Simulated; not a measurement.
# How long does r²SCAN take for COSSi?

COSSi (SMILES O=c1[si-][s+]1) has 4 atoms, and is taken here as neutral and with spin multiplicity 1. A run at the r²SCAN-D4/def2-SVP level (64 basis functions) took 0.85 s, on 2 threads of an Arm Neoverse V2. Every run below took under ten seconds.

Neighbour distances: Si–S 2.24 Å, C–S 1.78 Å, Si–C 1.90 Å, C–O 1.19 Å. Single points, run with an electronic-structure code. Hardware for each run: 2 threads of an Arm Neoverse V2.

| Method | Basis | Energy (hartree) | Wall time | Notes |
| --- | --- | --- | --- | --- |
| r²SCAN-D4 | def2-SVP (64 functions) | −800.56751 | 0.85 s | no search from other starts |
| HF | STO-3G (28 functions) | −789.95076 | 0.08 s |  |

No cost ratio is given, since the runs differ in settings.

The r²SCAN-D4/def2-SVP run was launched with `dft run input.yaml --threads 2 --pin off --max-ram 4350MiB --events-out events.jsonl --progress --plain --runs-dir runs`.

Times are wall-clock times, each measured once on a shared host, where other jobs can slow it. The program was a development build of December 2026, and later builds may differ in speed. Unless noted, its times include a search for a lower state from other starts. Results belong to these settings; their convergence is not shown here.
